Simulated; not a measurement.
# LiAl2NH4 at 2 levels of theory: results, times and hardware

LiAl2NH4 has 8 atoms, and is taken here as neutral and with spin multiplicity 1. A geometry optimisation at the PBE0-D4/def2-TZVP level (143 basis functions) took 38 s, on 2 threads of an Arm Neoverse V1. Every run below took under a minute.

Neighbour distances at the start include: Al–Al 2.49 Å, Al–N 1.74 Å, Li–Al 2.84 Å, Li–N 1.77 Å. Geometry optimisation, computed with an electronic-structure code. Settings: def2-TZVP (143 functions). PBE0-D4 took 38 s on 2 threads of an Arm Neoverse V1. Result: energy −549.27911 hartree, dipole 3.88 D.

Neighbour distances at the start include: Al–Al 2.90 Å, Al–N 1.95 Å, Li–Al 2.76 Å, Li–N 2.00 Å. Geometry optimisation, run with an electronic-structure code. Settings: def2-SVP (79 functions). PBE-D4 took 14 s on 2 threads of an Arm Neoverse V1. Result: energy −548.98330 hartree, dipole 3.87 D.

The PBE0-D4/def2-TZVP run was launched with `dft run in.yaml --threads 2 --pin off --events-out ev --progress --plain --max-ram 4352MiB`.

Times are wall-clock times, each measured once on a shared host, where other jobs can slow it. The times of the program are those of a development build of December 2026. Unless noted, its times include a search for a lower state from other starts. Results belong to these settings; their convergence is not shown here.
